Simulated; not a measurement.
# CH4AlO: results and run times by method

CH4AlO (SMILES [CH3][Al+][OH]) has 7 atoms, and is taken here with a charge of +1 and with spin multiplicity 1. A run at the CCSD(T)/def2-TZVPP level (160 basis functions) finished in 13 s, on 2 threads of an Arm Neoverse V1. Every run below took under a minute.

Neighbour distances: Al–O 1.60 Å, Al–C 1.90 Å, O–H 0.95 Å, C–H 1.09 Å. Single points, run with an electronic-structure code. Each one ran with 2 threads of an Arm Neoverse V1.
- PBE0 (def2-TZVPD, 156 functions; also forces): 2.1 s; energy −357.75393 hartree, HOMO–LUMO gap 8.40 eV
- CCSD(T) (def2-TZVPP, 160 functions; 7 frozen orbitals): 13 s; energy −357.34995 hartree, correlation energy −0.50934 hartree

No cost ratio is given, since the runs differ in settings.

Another geometry was used too. Neighbour distances: Al–O 1.61 Å, Al–C 1.96 Å, O–H 0.96 Å, C–H 1.10 Å. Single point, run with an electronic-structure code. Settings: def2-SVP (66 functions); no search from other starts. r²SCAN-D4 took 0.95 s on 2 threads of an Arm Neoverse V1. Result: energy −357.68470 hartree.

The CCSD(T)/def2-TZVPP run was launched with `dft run input.yaml --threads 2 --pin off --max-ram 4350MiB --events-out events.jsonl --progress --plain --runs-dir runs`.

Times are wall-clock times, each measured once on a shared host, where other jobs can slow it. The program was a development build of December 2026, and later builds may differ in speed. Unless noted, its times include a search for a lower state from other starts. Results belong to these settings; their convergence is not shown here.
